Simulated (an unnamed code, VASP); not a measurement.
# The cost of calculations on CdZnO2

The system is a crystal of composition CdZnO2. A run at the r²SCAN level (8 atoms, 8×8×8 k mesh) took 35 s in the unnamed code, on 2 threads of an Arm Neoverse V2.

Cell: 8 atoms, space group I-42d, edges of 5.798 Å, angles of 130.4°, 130.4° and 72.8°, 13.83 Å³ per atom. Single points with forces, stress and bands on a path, computed with the unnamed code. Settings: an 8×8×8 k mesh; no spin polarisation. Each one ran with 2 threads of an Arm Neoverse V2.

| Method | Basis | Gap (eV) | Pressure (GPa) | Largest force (eV/Å) | Wall time |
| --- | --- | --- | --- | --- | --- |
| PBE | PAW, 420 eV | 0.01 | 4.8 | 0.045 | 19 s |
| r²SCAN | PAW, 500 eV | 0.36 | 0.0 | 0.001 | 35 s |

No ratio is drawn from the two times, since the runs differ in settings.

Starting cell: 8 atoms, space group I-42d, edges of 5.796 Å, angles of 130.6°, 130.6° and 72.5°, 13.73 Å³ per atom. Relaxation of cell and atoms, run with VASP 6.6.1. Settings: plane waves to 660 eV with PAW (Cd, O, Zn); a 6×6×6 k mesh; no spin polarisation; r²SCAN+rVV10. Result: relaxed volume 13.80 Å³/atom, gap 0.30 eV.

r²SCAN+rVV10 includes a first relaxation with PBE.

The r²SCAN run was launched with `dft run input.yaml --threads 2 --pin off --max-ram 3686MiB --backend cpu --events-out ev --progress --plain --runs-dir out`.

Times are wall-clock times, each measured once on a host shared with other jobs, which makes it rough. The unnamed code was a development build of December 2026, and later builds may differ in speed. Gaps are read on the k mesh, which can miss the band edges. Results belong to these settings; their convergence is not shown here.
